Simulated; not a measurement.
# What r²SCAN and CCSD(T) cost for C4H7AlS

C4H7AlS (SMILES C#C[CH2][Al]([CH3])[SH]) has 13 atoms, and is taken here as neutral and with spin multiplicity 1. A run at the CCSD(T)/def2-SVP level (127 basis functions) took 30 s, on 2 threads of an Intel Xeon at 2.5 GHz (Skylake/Cascade Lake). Every run below took under a minute.

Neighbour distances include: Al–S 2.19 Å, Al–C 1.95 to 1.99 Å, C–C 1.21 to 1.45 Å, S–H 1.36 Å. Single points, run with an electronic-structure code. Each run used 2 threads of an Intel Xeon at 2.5 GHz (Skylake/Cascade Lake).
- MP2 (def2-TZVPP, 306 functions; 14 frozen orbitals): 23 s; energy −795.97787 hartree, correlation energy −0.90572 hartree
- CCSD(T) (def2-SVP, 127 functions; 14 frozen orbitals): 30 s; energy −795.49389 hartree, correlation energy −0.81647 hartree

No ratio is drawn from the two times, since the runs differ in settings.

Another geometry was used too. Neighbour distances include: Al–S 2.20 Å, Al–C 1.98 to 2.02 Å, C–C 1.20 to 1.44 Å, S–H 1.33 Å. Single point, run with an electronic-structure code. Settings: def2-SVP (127 functions); no search from other starts. r²SCAN-D4 took 7.5 s on 2 threads of an Intel Xeon at 2.5 GHz (Skylake/Cascade Lake). Result: energy −796.78245 hartree, HOMO–LUMO gap 4.95 eV.

The CCSD(T)/def2-SVP run was launched with `dft run input.yaml --threads 2 --pin off --max-ram 5220MiB --events-out events.jsonl --progress --plain --runs-dir runs`.

Times are wall-clock times, each measured once on a shared host, where other jobs can slow it. The program was a development build of December 2026, and later builds may differ in speed. Unless noted, its times include a search for a lower state from other starts. Results belong to these settings; their convergence is not shown here.
